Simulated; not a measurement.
# Timings for CH3NOS: PBE, CCSD(T) and more

CH3NOS has 7 atoms, and is taken here with a charge of +1 and with spin multiplicity 2. A run at the CCSD(T)/def2-QZVPP level (331 basis functions) needed 52 s, on one NVIDIA H100 GPU and 2 threads of an AMD EPYC 7R13 (Zen 3). Every run below took under a minute.

Neighbour distances: S–O 1.45 Å, N–S 1.51 Å, C–N 1.44 Å, C–H 1.09 Å. Single points, run with an electronic-structure code. Settings: unrestricted.

| Method | Basis | Energy (hartree) | Correlation energy (hartree) | Wall time | Hardware | Notes |
| --- | --- | --- | --- | --- | --- | --- |
| PBE-D4 | def2-TZVPP (177 functions) | −567.39560 | – | 8.0 s | 2 threads, AMD EPYC 7R13 (Zen 3) |  |
| r²SCAN-D4 | def2-TZVPP (177 functions) | −567.62737 | – | 20 s | 2 threads, AMD EPYC 7R13 (Zen 3) |  |
| B3LYP-D4 | def2-TZVPP (177 functions) | −567.75773 | – | 23 s | 2 threads, AMD EPYC 7R13 (Zen 3) |  |
| PBE0-D4 | def2-TZVPP (177 functions) | −567.40720 | – | 22 s | 2 threads, AMD EPYC 7R13 (Zen 3) |  |
| ωB97M-V | def2-TZVPP (177 functions) | −567.65193 | – | 41 s | 2 threads, AMD EPYC 7R13 (Zen 3) |  |
| B2PLYP | def2-TZVPP (177 functions) | −567.47670 | – | 34 s | 2 threads, AMD EPYC 7R13 (Zen 3) | 8 frozen orbitals |
| CCSD(T) | def2-TZVPP (177 functions) | −566.93337 | −0.78967 | 31 s | 1 × NVIDIA H100 + 2 threads, AMD EPYC 7R13 (Zen 3) | 8 frozen orbitals |
| CCSD(T) | def2-QZVPP (331 functions) | −567.00615 | −0.84159 | 52 s | 1 × NVIDIA H100 + 2 threads, AMD EPYC 7R13 (Zen 3) | 8 frozen orbitals |

No ratio to PBE-D4/def2-TZVPP is drawn for the higher levels, because of different hardware or settings or searches for a lower state. ⟨S²⟩ of the unrestricted determinant reaches 1.05, against 0.75 for a pure spin state. A busy host probably lengthened the runs of CCSD(T)/def2-TZVPP and CCSD(T)/def2-QZVPP.

The CCSD(T)/def2-QZVPP run was launched with `dft run in.yaml --threads 2 --pin off --events-out ev --progress --plain --max-ram 32768MiB --backend cuda --devices 0, --max-vram 18GiB`.

Each time is the wall time of a single run on a host shared with other jobs, which makes it rough. Other jobs may have used the GPU too. The program was a development build of December 2026, and later builds may differ in speed. Unless noted, its times include a search for a lower state from other starts. Results belong to these settings; their convergence is not shown here.
